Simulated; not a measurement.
# How long does PBE0 take for C6H18O4SiTi?

C6H18O4SiTi has 30 atoms, and is taken here as neutral and with spin multiplicity 3, which need not be its ground state. A run at the PBE0-D4/def2-SVP level (279 basis functions) finished in 41 s, on 4 threads of an Arm Neoverse V2. Every run below took under a minute.

Neighbour distances include: Ti–Si 3.27 Å, Ti–O 1.79 to 1.82 Å, Si–O 1.69 Å, Si–C 1.88 to 1.89 Å. Single points, run with an electronic-structure code. Settings: def2-SVP (279 functions); unrestricted; no search from other starts. Hardware for each run: 4 threads of an Arm Neoverse V2.

| Method | Energy (hartree) | Wall time | Notes |
| --- | --- | --- | --- |
| PBE-D4 | −1677.84929 | 37 s | started from an earlier run |
| r²SCAN-D4 | −1678.50368 | 43 s | started from an earlier run |
| PBE0-D4 | −1677.91666 | 41 s |  |

No ratio to PBE-D4 is drawn for r²SCAN-D4 or PBE0-D4, because of different settings or a start from an earlier run.

The PBE0-D4 run was launched with `dft run in.yaml --threads 4 --pin off --events-out ev --progress --plain --max-ram 6963MiB`.

Each time is the wall time of a single run on a shared host, where other jobs can slow it. The times of the program are those of a development build of December 2026. The results hold for the settings shown, and need not be converged.
